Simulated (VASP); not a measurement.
# Au4Ag: results and run times by method

The system is a slab of composition Au4Ag. A run at the r²SCAN level (5 atoms, 12×12×1 k mesh) took 21 min in VASP, with 1 MPI rank on an Intel Xeon.

Cell: 5 atoms, edges of 2.863, 2.863 and 26.012 Å, angles of 90°, 90° and 120°. Single point with forces and stress, run with VASP 6.6.1. Settings: plane waves to 400 eV with PAW (Ag, Au); a 12×12×1 k mesh; no spin polarisation. LDA took 2.9 min with 1 MPI rank on an Intel Xeon. Result: no gap, largest force 0.073 eV/Å.

Another structure of this composition: 5 atoms, edges of 2.916, 2.916 and 26.143 Å, angles of 90°, 90° and 120°. Single point with forces and stress, computed with VASP 6.6.1. Settings: plane waves to 440 eV with PAW (Ag, Au); a 12×12×1 k mesh; no spin polarisation. r²SCAN took 21 min with 1 MPI rank on an Intel Xeon. Result: no gap, largest force 0.111 eV/Å.

The time of r²SCAN includes a first step with PBE, which took 5.3 min.

Each step of the r²SCAN run was launched with `mpirun -np 1 vasp_std > vasp.out`.

Each time is the wall time of a single run on a shared host, where other jobs can slow it. The results hold for the settings shown, and need not be converged.
